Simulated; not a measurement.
# What PBE and PBE0 cost for Hf3H12O12

Hf3H12O12 has 27 atoms, and is taken here with a charge of −1 and with spin multiplicity 2. A run at the PBE0-D4/def2-TZVP level (564 basis functions) needed 7.5 s, on one NVIDIA H100 GPU and 2 threads of an AMD EPYC 7R13 (Zen 3), building on an earlier run. Every run below took under ten seconds.

Neighbour distances: Hf–Hf 3.36 to 3.74 Å, Hf–O 1.96 to 2.22 Å, Hf–H 2.53 to 2.57 Å, O–H 0.97 to 1.01 Å. No bond of normal length joins Hf3H10O11 and H2O, which come within 1.65 Å. Single points, computed with an electronic-structure code. Settings: def2-TZVP (564 functions); unrestricted; no search from other starts; density fitting; core potential; started from an earlier run. Hardware for each run: one NVIDIA H100 GPU and 2 threads of an AMD EPYC 7R13 (Zen 3).
- PBE-D4: 5.5 s; energy −1054.43249 hartree
- PBE0-D4: 7.5 s; energy −1054.29718 hartree

No cost ratio is given, because of a start from an earlier run. The highest filled level lies above zero in at least one run, where the extra charge is then held only by the finite basis.

The PBE0-D4 run was launched with `dft run in.yaml --threads 2 --pin off --events-out ev --progress --plain --max-ram 22528MiB --backend cuda --devices 0, --max-vram 18GiB`.

Times are wall-clock times, each measured once on a shared host, where other jobs can slow it. Other jobs may have used the GPU too. The program was a development build of December 2026, and later builds may differ in speed. The results hold for the settings shown, and need not be converged.
